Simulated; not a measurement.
# Timings for C5H5BN2: r²SCAN, CCSD(T) and more

C5H5BN2 (SMILES Bc1cnc(C#C)[nH]1) has 13 atoms, and is taken here as neutral and with spin multiplicity 1. A run at the CCSD(T)/def2-SVP level (137 basis functions) took 19 s, on 2 threads of an Intel Xeon 6975P-C (Granite Rapids). Every run below took under a minute.

Neighbour distances include: C–N 1.33 to 1.38 Å, C–C 1.21 to 1.42 Å, B–C 1.51 Å, N–H 1.01 Å. Single points, computed with an electronic-structure code. Hardware for each run: 2 threads of an Intel Xeon 6975P-C (Granite Rapids).

| Method | Basis | Energy (hartree) | Correlation energy (hartree) | Wall time | Notes |
| --- | --- | --- | --- | --- | --- |
| MP2 | def2-TZVPP (318 functions) | −327.14010 | −1.26412 | 13 s | 8 frozen orbitals |
| CCSD(T) | def2-SVP (137 functions) | −326.63701 | −1.12471 | 19 s | 8 frozen orbitals |

No cost ratio is given, since the runs differ in settings.

Another geometry was used too. Neighbour distances include: C–N 1.33 to 1.38 Å, C–C 1.20 to 1.41 Å, B–C 1.51 Å, N–H 1.01 Å. Single point, run with an electronic-structure code. Settings: def2-SVP (137 functions); no search from other starts. r²SCAN-D4 took 2.1 s on 2 threads of an Intel Xeon 6975P-C (Granite Rapids). Result: energy −327.38006 hartree, HOMO–LUMO gap 3.52 eV.

The CCSD(T)/def2-SVP run was launched with `dft run input.yaml --threads 2 --pin off --max-ram 5220MiB --events-out events.jsonl --progress --plain --runs-dir runs`.

Times are wall-clock times, each measured once on a host shared with other jobs, which makes it rough. The times of the program are those of a development build of December 2026. Unless noted, its times include a search for a lower state from other starts. Results belong to these settings; their convergence is not shown here.
